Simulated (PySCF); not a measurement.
# The cost of calculations on C2H8BNS

C2H8BNS (SMILES CNBSC) has 13 atoms, and is taken here as neutral and with spin multiplicity 1. An NMR calculation at the PBE0/pcSseg-1 level (132 basis functions) took 17 s in PySCF, on 1 thread of an Arm Neoverse N1. Every run below took under five minutes.

Neighbour distances include: C–S 1.82 Å, B–S 1.81 Å, C–N 1.44 Å, B–N 1.40 Å. NMR calculations, computed with PySCF 2.14.0 (with in-house routines). Settings: density fitting. Each run used 1 thread of an Arm Neoverse N1.
- PBE0 (pcSseg-1, 132 functions; continuum solvent, tetrahydrofuran): 17 s; mean C shielding 158.2 ppm, mean H shielding 28.23 ppm, HOMO–LUMO gap 7.06 eV
- mPW1PW91 (pcSseg-2, 299 functions): 72 s; mean C shielding 156.2 ppm, mean H shielding 28.34 ppm, HOMO–LUMO gap 6.82 eV

No ratio is drawn from the two times, since the runs differ in settings.

Times are wall-clock times, each measured once on a shared host, where other jobs can slow it. Results belong to these settings; their convergence is not shown here.
